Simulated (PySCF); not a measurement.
# The cost of calculations on C7H11PS

C7H11PS (SMILES C=CC1=CCP(C)(=S)C1) has 20 atoms, and is taken here as neutral and with spin multiplicity 1. An NMR calculation at the B3LYP/pcSseg-1 level (222 basis functions) finished in 69 s in PySCF, on 1 thread of an Arm Neoverse N1. Every run below took under five minutes.

Neighbour distances: P–S 1.94 Å, C–P 1.82 to 1.85 Å, C–C 1.34 to 1.51 Å, C–H 1.09 to 1.10 Å. NMR calculations, computed with PySCF 2.14.0 (with in-house routines). Settings: pcSseg-1 (222 functions); density fitting. Each one ran with 1 thread of an Arm Neoverse N1.

| Method | Mean C shielding (ppm) | Mean H shielding (ppm) | HOMO–LUMO gap (eV) | Wall time | Notes |
| --- | --- | --- | --- | --- | --- |
| B3LYP | 84.6 | 28.06 | 4.67 | 69 s |  |
| PBE0 | 90.5 | 27.69 | 5.70 | 77 s | continuum solvent, tetrahydrofuran |

No ratio is drawn from the two times, since the runs differ in settings.

Each time is the wall time of a single run on a host shared with other jobs, which makes it rough. The results hold for the settings shown, and need not be converged.
